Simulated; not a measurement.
# GaAlGeH3F at 2 levels of theory: results, times and hardware

GaAlGeH3F has 7 atoms, and is taken here as neutral and with spin multiplicity 1. A run at the r²SCAN-D4/def2-SVP level (111 basis functions) took 1.1 s, on 2 threads of an Intel Xeon 6975P-C (Granite Rapids). Every run below took under ten seconds.

Neighbour distances include: Al–Ge 2.52 Å, Ga–F 2.09 Å, Al–F 1.84 Å, Ge–H 1.73 Å. Single points, run with an electronic-structure code. Each one ran with 2 threads of an Intel Xeon 6975P-C (Granite Rapids).

| Method | Basis | Energy (hartree) | HOMO–LUMO gap (eV) | Wall time | Notes |
| --- | --- | --- | --- | --- | --- |
| r²SCAN-D4 | def2-SVP (111 functions) | −4345.20096 | 1.13 | 1.1 s | no search from other starts |
| HF | STO-3G (53 functions) | −4291.29277 | – | 1.6 s |  |

No cost ratio is given, since the runs differ in settings.

The r²SCAN-D4/def2-SVP run was launched with `dft run input.yaml --threads 2 --pin off --max-ram 4350MiB --events-out events.jsonl --progress --plain --runs-dir runs`.

Each time is the wall time of a single run on a host shared with other jobs, which makes it rough. The program was a development build of December 2026, and later builds may differ in speed. Unless noted, its times include a search for a lower state from other starts. Results belong to these settings; their convergence is not shown here.
